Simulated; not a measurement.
# What PBEsol and r²SCAN cost for Ti3AlGe2

The system is a crystal of composition Ti3AlGe2. A relaxation of cell and atoms at the r²SCAN level (12 atoms, 6×6×1 k mesh) finished in 86 s, on 2 threads of a virtual AMD Turin (Zen 5).

Starting cell: 12 atoms, space group P6_3/mmc, edges of 3.306, 3.306 and 20.071 Å, angles of 90°, 90° and 120°, 15.83 Å³ per atom. Relaxation of cell and atoms, run with an electronic-structure code. Settings: plane waves to 500 eV with PAW; a 6×6×1 k mesh; no spin polarisation. r²SCAN took 86 s on 2 threads of a virtual AMD Turin (Zen 5). Result: relaxed volume 17.93 Å³/atom, no gap.

Starting cell: 12 atoms, space group P6_3/mmc, edges of 3.286, 3.286 and 19.932 Å, angles of 90°, 90° and 120°, 15.53 Å³ per atom. Relaxation of cell and atoms, computed with an electronic-structure code. Settings: plane waves to 420 eV with PAW; a 6×6×1 k mesh; no spin polarisation. PBEsol took 75 s on 2 threads of an Intel Xeon at 2.5 GHz (Skylake/Cascade Lake). Result: relaxed volume 17.39 Å³/atom, no gap.

The r²SCAN run was launched with `dft run input.yaml --threads 2 --pin off --max-ram 5120MiB --backend cpu --events-out ev --progress --plain --runs-dir out`.

Times are wall-clock times, each measured once on a shared host, where other jobs can slow it. The times of the program are those of a development build of December 2026. Results belong to these settings; their convergence is not shown here.
